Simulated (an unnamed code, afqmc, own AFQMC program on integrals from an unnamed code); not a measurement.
# The cost of calculations on C3H9GaS

C3H9GaS has 14 atoms, and is taken here as neutral and with spin multiplicity 1. A run at the CCSD(T)/def2-QZVPP level (600 basis functions) took 6.7 min in the unnamed code, on one NVIDIA H100 GPU and 1 thread of an AMD EPYC 7R13 (Zen 3).

Neighbour distances include: Ga–S 2.22 Å, Ga–C 1.97 to 1.98 Å, C–C 1.52 Å, S–H 1.35 Å. Single points, computed with the unnamed code. Each one ran with one NVIDIA H100 GPU and 1 thread of an AMD EPYC 7R13 (Zen 3).

| Method | Basis | Energy (hartree) | Correlation energy (hartree) | Wall time | Notes |
| --- | --- | --- | --- | --- | --- |
| PBE | def2-TZVP (232 functions) | −2442.24453 | – | 8.5 s | unrestricted |
| r²SCAN | def2-TZVP (232 functions) | −2442.77030 | – | 11 s | unrestricted |
| HF | def2-SVP (137 functions) | −2439.20996 | – | 5.0 s | unrestricted |
| B3LYP | def2-TZVP (232 functions) | −2442.96118 | – | 9.5 s | unrestricted |
| PBE0 | def2-TZVP (232 functions) | −2442.34234 | – | 14 s | unrestricted |
| ωB97M-V | def2-TZVP (232 functions) | −2442.67762 | – | 18 s | unrestricted |
| B2PLYP | def2-TZVP (232 functions) | −2442.21306 | – | 11 s | 22 frozen orbitals; unrestricted |
| CCSD(T) | def2-TZVPP (309 functions) | −2440.61276 | −0.88727 | 14 s | 22 frozen orbitals |
| CCSD(T) | def2-QZVPP (600 functions) | −2440.71742 | −0.93523 | 6.7 min | 22 frozen orbitals |

No ratio to PBE/def2-TZVP is drawn for the higher levels, because of different settings or searches for a lower state.

The geometry is the same as above. Single point, computed with afqmc (an in-house AFQMC program). Settings: def2-SVP (137 functions); 30 correlated electrons; integrals made beforehand. AFQMC/CISD (phaseless, with the CISD trial state; statistical error 0.42 millihartree) result: energy −2439.93490 hartree.

The CCSD(T)/def2-QZVPP run was launched with `dft run in.yaml --threads 1 --pin off --events-out ev --progress --plain --max-ram 24576MiB --backend cuda --devices 0, --max-vram 18GiB`.

Times are wall-clock times, each measured once on a host shared with other jobs, which makes it rough. Other jobs may have used the GPU too. The times of the unnamed code are those of a development build of December 2026. Unless noted, its times include a search for a lower state from other starts. The results hold for the settings shown, and need not be converged.
